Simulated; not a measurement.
# How long does CCSD(T) take for C5H8Cl2?

C5H8Cl2 (SMILES CC(=CCl)CCCl) has 15 atoms, and is taken here as neutral and with spin multiplicity 1. A run at the CCSD(T)/def2-SVP level (146 basis functions) needed 33 s, on 4 threads of an Arm Neoverse V1. Every run below took under a minute.

Neighbour distances: C–Cl 1.74 to 1.80 Å, C–C 1.34 to 1.52 Å, C–H 1.09 to 1.11 Å. Single points, run with an electronic-structure code. Each run used 4 threads of an Arm Neoverse V1.
- MP2 (def2-TZVPP, 351 functions; 15 frozen orbitals): 14 s; energy −1114.29883 hartree, correlation energy −1.22433 hartree
- CCSD(T) (def2-SVP, 146 functions; 15 frozen orbitals): 33 s; energy −1113.61772 hartree, correlation energy −1.07301 hartree

No ratio is drawn from the two times, since the runs differ in settings.

Another geometry was used too. Neighbour distances: C–Cl 1.72 to 1.78 Å, C–C 1.33 to 1.53 Å, C–H 1.08 to 1.09 Å. Single point, run with an electronic-structure code. Settings: def2-SVP (146 functions); no search from other starts. r²SCAN-D4 took 1.9 s on 4 threads of an Arm Neoverse V1. Result: energy −1115.12171 hartree.

The CCSD(T)/def2-SVP run was launched with `dft run input.yaml --threads 4 --pin off --max-ram 7830MiB --events-out events.jsonl --progress --plain --runs-dir runs`.

Each time is the wall time of a single run on a host shared with other jobs, which makes it rough. The program was a development build of December 2026, and later builds may differ in speed. Unless noted, its times include a search for a lower state from other starts. Results belong to these settings; their convergence is not shown here.
